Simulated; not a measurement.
# The cost of calculations on C2H9NSi

C2H9NSi (SMILES CNC[SiH3]) has 13 atoms, and is taken here as neutral and with spin multiplicity 1. A run at the CCSD(T)/def2-TZVPP level (261 basis functions) needed 80 s, on 4 threads of an AMD EPYC 7B13 (Zen 3). Every run below took under five minutes.

Neighbour distances include: Si–C 1.88 Å, C–N 1.45 Å, Si–H 1.49 Å, N–H 1.01 Å. Single points, computed with an electronic-structure code. Hardware for each run: 4 threads of an AMD EPYC 7B13 (Zen 3).

| Method | Basis | Energy (hartree) | Correlation energy (hartree) | HOMO–LUMO gap (eV) | Dipole (D) | Wall time | Notes |
| --- | --- | --- | --- | --- | --- | --- | --- |
| BLYP-D4 | def2-TZVPP (261 functions) | −425.85168 | – | 4.97 | – | 1.6 s |  |
| revPBE-D4 | def2-TZVPP (261 functions) | −425.83458 | – | 5.05 | – | 1.6 s |  |
| B97M-V | def2-TZVPP (261 functions) | −425.82825 | – | 5.60 | – | 6.0 s |  |
| r²SCAN-D4 | def2-TZVPP (261 functions) | −425.80102 | – | 5.78 | 1.23 | 3.3 s | also forces |
| CAM-B3LYP-D4 | def2-TZVPP (261 functions) | −425.85290 | – | 9.48 | – | 2.4 s |  |
| HSE06-D4 | def2-TZVPP (261 functions) | −425.61425 | – | 6.44 | – | 2.4 s |  |
| PBE0-D4 | def2-TZVPP (261 functions) | −425.62987 | – | 7.21 | – | 2.2 s |  |
| PBE-QIDH | def2-TZVPP (261 functions) | −425.52081 | – | – | – | 4.0 s | 8 frozen orbitals |
| MP2 | def2-QZVPP (511 functions) | −425.16080 | −0.74526 | – | – | 17 s | 8 frozen orbitals |
| RPA@PBE | def2-TZVPP (261 functions) | −425.56646 | −1.21396 | – | – | 3.8 s | 8 frozen orbitals |
| CCSD(T) | def2-TZVPP (261 functions) | −425.17949 | −0.77984 | – | – | 80 s | 8 frozen orbitals |

At the same numerical settings on the same kind of machine, PBE-QIDH/def2-TZVPP took about 2.6 times as long as BLYP-D4/def2-TZVPP, RPA@PBE/def2-TZVPP about 2.4 times and CCSD(T)/def2-TZVPP about 51 times. No ratio to BLYP-D4/def2-TZVPP is drawn for r²SCAN-D4/def2-TZVPP or MP2/def2-QZVPP, since the runs differ in settings.

The CCSD(T)/def2-TZVPP run was launched with `dft run in.yaml --threads 4 --pin off --events-out ev --progress --plain --max-ram 10444MiB`.

Times are wall-clock times, each measured once on a shared host, where other jobs can slow it. The times of the program are those of a development build of December 2026. Unless noted, its times include a search for a lower state from other starts. The results hold for the settings shown, and need not be converged.
